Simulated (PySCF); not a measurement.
# How long does B3LYP take for C3H7NSSi?

C3H7NSSi (SMILES CN1[SiH2]CC1=S) has 13 atoms, and is taken here as neutral and with spin multiplicity 1. An NMR calculation at the B3LYP/pcSseg-1 level (151 basis functions) took 22 s in PySCF, on 1 thread of an Arm Neoverse V1. Every run below took under a minute.

Neighbour distances include: C–S 1.64 Å, Si–N 1.78 Å, Si–C 1.89 Å, C–N 1.37 to 1.44 Å. NMR calculations, computed with PySCF 2.14.0 (with in-house routines). Settings: pcSseg-1 (151 functions); density fitting. Hardware for each run: 1 thread of an Arm Neoverse V1.

| Method | Mean C shielding (ppm) | Mean H shielding (ppm) | HOMO–LUMO gap (eV) | Wall time |
| --- | --- | --- | --- | --- |
| B97-D | 91.7 | 27.87 | 3.31 | 22 s |
| PBE | 91.4 | 27.60 | 3.29 | 23 s |
| B3LYP | 85.9 | 27.88 | 4.89 | 22 s |
| B97-2 | 93.0 | 27.87 | 5.03 | 16 s |
| PBE0 | 92.0 | 27.73 | 5.33 | 15 s |

At the same numerical settings on the same kind of machine, PBE0 took about 0.65 times as long as PBE. A ratio under one can come from fewer iterations or a quieter host.

Each time is the wall time of a single run on a shared host, where other jobs can slow it. Results belong to these settings; their convergence is not shown here.
